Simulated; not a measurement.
# The cost of calculations on C2H6N

C2H6N has 9 atoms, and is taken here as neutral and with spin multiplicity 2. A run at the CCSD(T)/def2-TZVPP level (177 basis functions) finished in 37 s, on 4 threads of an Intel Xeon Platinum 8488C (Sapphire Rapids). Every run below took under a minute.

Neighbour distances: C–C 1.30 Å, N–H 1.01 Å, C–H 1.08 to 1.09 Å. No bond of normal length joins NH3 and C2H3, which come within 2.52 Å. The geometry need not be a minimum. Single points, computed with an electronic-structure code. Settings: unrestricted. Each one ran with 4 threads of an Intel Xeon Platinum 8488C (Sapphire Rapids).

| Method | Basis | Energy (hartree) | Correlation energy (hartree) | Wall time | Notes |
| --- | --- | --- | --- | --- | --- |
| BLYP-D4 | def2-TZVPP (177 functions) | −134.46681 | – | 1.1 s |  |
| PBE-D4 | def2-TZVPP (177 functions) | −134.33699 | – | 1.2 s |  |
| B97M-V | def2-TZVPP (177 functions) | −134.50602 | – | 2.8 s |  |
| r²SCAN-D4 | def2-TZVPP (177 functions) | −134.43525 | – | 1.6 s |  |
| HF | STO-3G (21 functions) | −131.88571 | – | 0.10 s |  |
| B3LYP-D4 | def2-TZVPP (177 functions) | −134.53289 | – | 1.1 s |  |
| PBE0-D4 | def2-TZVPP (177 functions) | −134.35089 | – | 1.3 s |  |
| ωB97M-V | def2-TZVPP (177 functions) | −134.43969 | – | 3.0 s |  |
| PBE-QIDH | def2-TZVPP (177 functions) | −134.32494 | – | 2.2 s | 3 frozen orbitals |
| MP2 | def2-QZVPP (351 functions) | −134.20704 | −0.55796 | 6.5 s | 3 frozen orbitals |
| RPA@PBE | def2-TZVPP (177 functions) | −134.51971 | −0.91014 | 2.9 s | 3 frozen orbitals |
| CCSD(T) | def2-TZVPP (177 functions) | −134.23153 | −0.58906 | 37 s | 3 frozen orbitals |

No ratio to PBE-D4/def2-TZVPP is drawn for the higher levels, because of different settings or searches for a lower state. ⟨S²⟩ of the unrestricted determinant reaches 1.11, against 0.75 for a pure spin state.

The CCSD(T)/def2-TZVPP run was launched with `dft run in.yaml --threads 4 --pin off --events-out ev --progress --plain --max-ram 9574MiB`.

Each time is the wall time of a single run on a shared host, where other jobs can slow it. The program was a development build of December 2026, and later builds may differ in speed. Unless noted, its times include a search for a lower state from other starts. Results belong to these settings; their convergence is not shown here.
